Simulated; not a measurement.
# C4H2F4 at 11 levels of theory: results, times and hardware

C4H2F4 (SMILES FC1=CC(F)(F)C1F) has 10 atoms, and is taken here as neutral and with spin multiplicity 1. A run at the CCSD(T)/def2-TZVPP level (276 basis functions) finished in 5.9 min, on 8 threads of an Arm Neoverse V1.

Neighbour distances: C–F 1.31 to 1.36 Å, C–C 1.33 to 1.56 Å, C–H 1.08 to 1.09 Å. Single points, computed with an electronic-structure code. Hardware for each run: 8 threads of an Arm Neoverse V1.

| Method | Basis | Energy (hartree) | Correlation energy (hartree) | HOMO–LUMO gap (eV) | Dipole (D) | Wall time | Notes |
| --- | --- | --- | --- | --- | --- | --- | --- |
| BLYP-D4 | def2-TZVPP (276 functions) | −553.10142 | – | 5.62 | – | 1.6 s |  |
| revPBE-D4 | def2-TZVPP (276 functions) | −553.02151 | – | 5.67 | – | 1.6 s |  |
| B97M-V | def2-TZVPP (276 functions) | −553.03443 | – | 6.26 | – | 7.5 s |  |
| r²SCAN-D4 | def2-TZVPP (276 functions) | −552.92380 | – | 6.12 | 2.06 | 3.9 s | also forces |
| HSE06-D4 | def2-TZVPP (276 functions) | −552.59765 | – | 7.20 | – | 2.6 s |  |
| PBE0-D4 | def2-TZVPP (276 functions) | −552.62193 | – | 7.99 | – | 2.3 s |  |
| ωB97X-V | def2-TZVPP (276 functions) | −552.99814 | – | 12.64 | – | 6.0 s |  |
| B2PLYP | def2-TZVPP (276 functions) | −552.82653 | – | – | – | 4.7 s | 8 frozen orbitals |
| MP2 | def2-QZVPP (516 functions) | −552.32272 | −1.74191 | – | – | 20 s | 8 frozen orbitals |
| RPA@PBE | def2-TZVPP (276 functions) | −552.89473 | −2.43395 | – | – | 5.5 s | 8 frozen orbitals |
| CCSD(T) | def2-TZVPP (276 functions) | −552.23848 | −1.68110 | – | – | 5.9 min | 8 frozen orbitals |

At the same numerical settings on the same kind of machine, B2PLYP/def2-TZVPP took about 3.0 times as long as BLYP-D4/def2-TZVPP, RPA@PBE/def2-TZVPP about 3.6 times and CCSD(T)/def2-TZVPP about 230 times. No ratio to BLYP-D4/def2-TZVPP is drawn for r²SCAN-D4/def2-TZVPP or MP2/def2-QZVPP, since the runs differ in settings.

The CCSD(T)/def2-TZVPP run was launched with `dft run in.yaml --threads 8 --pin off --events-out ev --progress --plain --max-ram 18278MiB`.

Each time is the wall time of a single run on a shared host, where other jobs can slow it. The program was a development build of December 2026, and later builds may differ in speed. Unless noted, its times include a search for a lower state from other starts. Results belong to these settings; their convergence is not shown here.
